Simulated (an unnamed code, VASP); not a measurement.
# BaBi2O4: results and run times by method

The system is a crystal of composition BaBi2O4. A relaxation of cell and atoms at the r²SCAN+rVV10 level (7 atoms, 4×6×4 k mesh) needed 2.1 h in VASP, with 1 MPI rank on an AMD EPYC (Zen 5).

Starting cell: 7 atoms, space group P2/m, edges of 5.957, 3.644 and 6.547 Å, angles of 90°, 106.8° and 90°, 19.43 Å³ per atom. Relaxation of cell and atoms, run with VASP 6.6.1. Settings: plane waves to 660 eV with PAW (Ba_sv, Bi_d, O); a 4×6×4 k mesh; no spin polarisation. r²SCAN+rVV10 took 2.1 h with 1 MPI rank on an AMD EPYC (Zen 5). Result: relaxed volume 19.77 Å³/atom, gap 0.75 eV.

The time of r²SCAN+rVV10 includes a first relaxation with PBE, which took 21 min.

Starting cell: 7 atoms, edges of 6.119, 3.600 and 6.500 Å, angles of 90.6°, 108.6° and 89.9°, 19.39 Å³ per atom. Relaxation of cell and atoms, run with the unnamed code. Settings: plane waves to 420 eV with PAW; a 4×6×4 k mesh; no spin polarisation; PBEsol. Result: relaxed volume 18.66 Å³/atom, gap 2.08 eV.

Each step of the r²SCAN+rVV10 run was launched with `mpirun -np 1 vasp_std > vasp.out`.

Times are wall-clock times, each measured once on a host shared with other jobs, which makes it rough. Gaps are read on the k mesh, which can miss the band edges. The results hold for the settings shown, and need not be converged.
